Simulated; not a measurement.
# What HF and r²SCAN cost for C5H4F2N2

C5H4F2N2 (SMILES Cc1cc(F)c(F)nn1) has 13 atoms, and is taken here as neutral and with spin multiplicity 1. A run at the r²SCAN-D4/def2-SVP level (146 basis functions) needed 2.4 s, on 4 threads of an Arm Neoverse V1. Every run below took under ten seconds.

Neighbour distances include: C–F 1.33 to 1.34 Å, N–N 1.30 Å, C–N 1.31 to 1.32 Å, C–C 1.37 to 1.49 Å. Single points, computed with an electronic-structure code. Each one ran with 4 threads of an Arm Neoverse V1.
- r²SCAN-D4 (def2-SVP, 146 functions; no search from other starts): 2.4 s; energy −501.45127 hartree
- HF (STO-3G, 49 functions): 0.29 s; energy −492.85469 hartree

No cost ratio is given, since the runs differ in settings.

The r²SCAN-D4/def2-SVP run was launched with `dft run input.yaml --threads 4 --pin off --max-ram 7830MiB --events-out events.jsonl --progress --plain --runs-dir runs`.

Each time is the wall time of a single run on a shared host, where other jobs can slow it. The program was a development build of December 2026, and later builds may differ in speed. Unless noted, its times include a search for a lower state from other starts. The results hold for the settings shown, and need not be converged.
